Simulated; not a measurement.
How long does PBE0 take for Cd2F2?

Cd2F2 has 4 atoms, and is taken here as neutral and with spin multiplicity 3, which need not be its ground state. A run at the PBE0-D4/def2-TZVP level (142 basis functions) finished in 3.1 s, on 4 threads of an Arm Neoverse V1. Every run below took under ten seconds.

Neighbour distances: Cd–F 1.90 to 2.19 Å. Single points, computed with an electronic-structure code. Settings: def2-TZVP (142 functions); unrestricted; no search from other starts; core potential. Hardware for each run: 4 threads of an Arm Neoverse V1.

Method     Energy (hartree)  Wall time  Notes
PBE-D4     −535.08680        2.6 s      started from an earlier run
r²SCAN-D4  −535.29696        6.0 s      started from an earlier run
PBE0-D4    −535.05801        3.1 s

No ratio to PBE-D4 is drawn for r²SCAN-D4 or PBE0-D4, because of different settings or a start from an earlier run.

The PBE0-D4 run was launched with:
    dft run in.yaml --threads 4 --pin off --events-out ev --progress --plain --max-ram 3916MiB

Each time is the wall time of a single run on a shared host, where other jobs can slow it. The times of the program are those of a development build of December 2026. Results belong to these settings; their convergence is not shown here.
